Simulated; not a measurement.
Timings for CH5AlB: PBE and PBE0

CH5AlB (SMILES [BH2][AlH][CH2-]) has 8 atoms, and is taken here with a charge of −1 and with spin multiplicity 1. A geometry optimisation at the PBE0-D4/def2-TZVPD level (162 basis functions) finished in 57 s, on 2 threads of an Arm Neoverse V1.

Neighbour distances at the start include: Al–C 1.90 Å, Al–B 2.01 Å, Al–H 1.65 Å, C–H 1.11 Å. Geometry optimisations, computed with an electronic-structure code.

Method   Basis                       Energy (hartree)  Wall time  Hardware
PBE      def2-TZVP (129 functions)   −308.16217        30 s       2 threads, Arm Neoverse V2
PBE0-D4  def2-TZVPD (162 functions)  −308.20550        57 s       2 threads, Arm Neoverse V1

No cost ratio is given, since the runs differ in hardware and settings.

The PBE0-D4/def2-TZVPD run was launched with:
    dft run in.yaml --threads 2 --pin off --events-out ev --progress --plain --max-ram 4352MiB

Times are wall-clock times, each measured once on a shared host, where other jobs can slow it. The times of the program are those of a development build of December 2026. Unless noted, its times include a search for a lower state from other starts. Results belong to these settings; their convergence is not shown here.
